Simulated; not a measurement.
# AlBHS at 14 levels of theory: results, times and hardware

AlBHS has 4 atoms, and is taken here as neutral and with spin multiplicity 4, which need not be its ground state. A run at the CCSDT(Q)/cc-pVDZ level (55 basis functions) finished in 54 s, on 1 thread of an Intel Xeon at 2.6 GHz.

Neighbour distances: Al–S 2.32 Å, B–S 1.76 Å, Al–B 2.09 Å, B–H 1.18 Å. Single points, computed with an electronic-structure code. Each run used 1 thread of an Intel Xeon at 2.6 GHz.

| Method | Basis | Energy (hartree) | Correlation energy (hartree) | Dipole (D) | Wall time | Notes |
| --- | --- | --- | --- | --- | --- | --- |
| PBE | cc-pVDZ (55 functions) | −665.63284 | – | – | 2.0 s | unrestricted |
| revPBE | cc-pVDZ (55 functions) | −665.85453 | – | – | 2.0 s | unrestricted |
| r²SCAN | cc-pVDZ (55 functions) | −665.91549 | – | 1.35 | 4.7 s | unrestricted; also forces |
| HF | cc-pVDZ (55 functions) | −664.64720 | – | – | 2.2 s | unrestricted |
| B3LYP | cc-pVDZ (55 functions) | −666.01083 | – | – | 2.4 s | unrestricted |
| PBE0 | cc-pVDZ (55 functions) | −665.69332 | – | 1.28 | 2.7 s | unrestricted; also forces |
| ωB97M-V | cc-pVDZ (55 functions) | −665.91659 | – | 1.48 | 10 s | unrestricted; also forces |
| B2PLYP | cc-pVDZ (55 functions) | −665.68295 | – | – | 3.5 s | 11 frozen orbitals; unrestricted |
| MP2 | STO-3G (24 functions) | −657.05628 | −0.06778 | – | 0.39 s | 11 frozen orbitals; unrestricted |
| RPA@PBE | cc-pVDZ (55 functions) | −665.05496 | −0.43680 | – | 3.8 s | 11 frozen orbitals; unrestricted |
| MRCISD+Q(3,6) | STO-3G (24 functions) | −657.10015 | – | – | 0.91 s | frozen core; restricted open-shell; no search from other starts |
| CCSD(T) | cc-pVDZ (55 functions) | −664.92407 | −0.27687 | – | 12 s | 11 frozen orbitals; unrestricted; also forces |
| CCSDT | STO-3G (24 functions) | −657.10126 | −0.12317 | – | 3.1 s | 11 frozen orbitals; restricted open-shell |
| CCSDT(Q) | cc-pVDZ (55 functions) | −664.92674 | −0.27954 | – | 54 s | 11 frozen orbitals; unrestricted |

No ratio to PBE/cc-pVDZ is drawn for the higher levels, because of different settings or searches for a lower state. CCSDT(Q)/cc-pVDZ lies 2.67 millihartree below CCSD(T)/cc-pVDZ. The T1 diagnostic reaches 0.078, so coupled cluster is less dependable here than usual.

The CCSDT(Q)/cc-pVDZ run was launched with `dft run in.yaml --threads 1 --pin off --events-out ev --progress --plain --max-ram 2393MiB`.

Each time is the wall time of a single run on a shared host, where other jobs can slow it. The times of the program are those of a development build of December 2026. Unless noted, its times include a search for a lower state from other starts. The results hold for the settings shown, and need not be converged.
